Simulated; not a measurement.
# Timings for Ga3As2: PBE, MP2 and more

Ga3As2 has 5 atoms, and is taken here with a charge of +1 and with spin multiplicity 3, which need not be its ground state. A run at the MP2/def2-TZVP level (240 basis functions) needed 28 s, on 4 threads of an Arm Neoverse V2, building on an earlier run.

Neighbour distances: As–As 2.35 Å, Ga–As 2.51 to 2.83 Å, Ga–Ga 2.75 Å. Single points, run with an electronic-structure code. Settings: unrestricted; no search from other starts. Hardware for each run: 4 threads of an Arm Neoverse V2.

| Method | Basis | Energy (hartree) | Correlation energy (hartree) | Wall time | Notes |
| --- | --- | --- | --- | --- | --- |
| PBE-D4 | def2-TZVP (240 functions) | −10244.64533 | – | 7.5 s | started from an earlier run |
| r²SCAN-D4 | def2-TZVP (240 functions) | −10246.10165 | – | 20 s | started from an earlier run |
| HF | 6-31G (135 functions) | −10236.29725 | – | 9.0 s |  |
| B3LYP-D4 | 6-31G (135 functions) | −10244.63343 | – | 6.5 s |  |
| PBE0-D4 | def2-TZVP (240 functions) | −10244.86612 | – | 18 s | started from an earlier run |
| r²SCAN0-D4 | def2-TZVP (240 functions) | −10245.98974 | – | 29 s | started from an earlier run |
| MP2 | def2-TZVP (240 functions) | −10239.10000 | −1.10144 | 28 s | 45 frozen orbitals; started from an earlier run |

At the same numerical settings on the same kind of machine, B3LYP-D4/6-31G took about 0.72 times as long as HF/6-31G. A ratio under one can come from fewer iterations or a quieter host. No ratio to HF/6-31G is drawn for PBE0-D4/def2-TZVP, r²SCAN0-D4/def2-TZVP or MP2/def2-TZVP, since the runs differ in settings. ⟨S²⟩ of the unrestricted determinant reaches 2.17, against 2.00 for a pure spin state.

The MP2/def2-TZVP run was launched with `dft run in.yaml --threads 4 --pin off --events-out ev --progress --plain --max-ram 4787MiB`.

Each time is the wall time of a single run on a host shared with other jobs, which makes it rough. The program was a development build of December 2026, and later builds may differ in speed. Results belong to these settings; their convergence is not shown here.
